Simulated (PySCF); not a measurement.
C5H9NSi at 3 levels of theory: results, times and hardware

C5H9NSi (SMILES C=CC=N[SiH2]C=C) has 16 atoms, and is taken here as neutral and with spin multiplicity 1. An NMR calculation at the PBE0/pcSseg-1 level (171 basis functions) took 27 s in PySCF, on 1 thread of an Intel Xeon Platinum 8488C (Sapphire Rapids). Every run below took under a minute.

Neighbour distances include: Si–N 1.71 Å, Si–C 1.89 Å, C–N 1.26 Å, C–C 1.32 to 1.45 Å. NMR calculations, run with PySCF 2.14.0 (with in-house routines). Settings: density fitting. Each one ran with 1 thread of an Intel Xeon Platinum 8488C (Sapphire Rapids).

Method   Basis                     Mean C shielding (ppm)  Mean H shielding (ppm)  HOMO–LUMO gap (eV)  Wall time  Notes
PBE      pcSseg-0 (85 functions)   41.6                    26.36                   2.79                16 s       continuum solvent, acetonitrile; also field gradients and a triplet excitation
PBE0     pcSseg-1 (171 functions)  39.0                    25.31                   5.18                27 s       also field gradients
ωB97X-D  cc-pVDZ (147 functions)   59.5                    25.54                   8.89                30 s

No ratio to PBE/pcSseg-0 is drawn for PBE0/pcSseg-1 or ωB97X-D/cc-pVDZ, since the runs differ in settings.

Each time is the wall time of a single run on a shared host, where other jobs can slow it. Results belong to these settings; their convergence is not shown here.
